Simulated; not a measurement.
The cost of calculations on C4H6BCl

C4H6BCl (SMILES C=C=C(C)BCl) has 12 atoms, and is taken here as neutral and with spin multiplicity 1. A run at the CCSD(T)/def2-TZVPP level (281 basis functions) took 4.9 min, on 4 threads of an Arm Neoverse V2. Every run below took under ten minutes.

Neighbour distances include: B–Cl 1.75 Å, C–C 1.30 to 1.51 Å, B–C 1.53 Å, C–H 1.09 Å. Single points, computed with an electronic-structure code. Each run used 4 threads of an Arm Neoverse V2.

Method      Basis                       Energy (hartree)  Correlation energy (hartree)  HOMO–LUMO gap (eV)  Dipole (D)  Wall time  Notes
LDA         def2-TZVPP (281 functions)  −637.91557        –                             3.94                –           1.7 s
BLYP-D4     def2-TZVPP (281 functions)  −641.08465        –                             4.01                –           2.8 s
B97M-V      def2-TZVPP (281 functions)  −641.05346        –                             4.55                –           13 s
r²SCAN-D4   def2-TZVPP (281 functions)  −641.00987        –                             4.44                1.98        7.0 s      also forces
HSE06-D4    def2-TZVPP (281 functions)  −640.75783        –                             5.33                –           4.6 s
PBE0-D4     def2-TZVPP (281 functions)  −640.77717        –                             6.11                –           4.1 s
r²SCANh-D4  def2-TZVPP (281 functions)  −641.00085        –                             5.22                –           7.5 s
B2PLYP      def2-TZVPP (281 functions)  −640.85121        –                             –                   –           8.0 s      10 frozen orbitals
MP2         def2-QZVPP (535 functions)  −640.23025        −0.99286                      –                   –           36 s       10 frozen orbitals
RPA@PBE     def2-TZVPP (281 functions)  −640.69803        −1.54139                      –                   –           8.0 s      10 frozen orbitals
CCSD(T)     def2-TZVPP (281 functions)  −640.24271        −1.02564                      –                   –           4.9 min    10 frozen orbitals

At the same numerical settings on the same kind of machine, B2PLYP/def2-TZVPP took about 4.8 times as long as LDA/def2-TZVPP, RPA@PBE/def2-TZVPP about 4.8 times and CCSD(T)/def2-TZVPP about 180 times. No ratio to LDA/def2-TZVPP is drawn for r²SCAN-D4/def2-TZVPP or MP2/def2-QZVPP, since the runs differ in settings.

The CCSD(T)/def2-TZVPP run was launched with:
    dft run in.yaml --threads 4 --pin off --events-out ev --progress --plain --max-ram 10444MiB

Each time is the wall time of a single run on a shared host, where other jobs can slow it. The program was a development build of December 2026, and later builds may differ in speed. Unless noted, its times include a search for a lower state from other starts. Results belong to these settings; their convergence is not shown here.
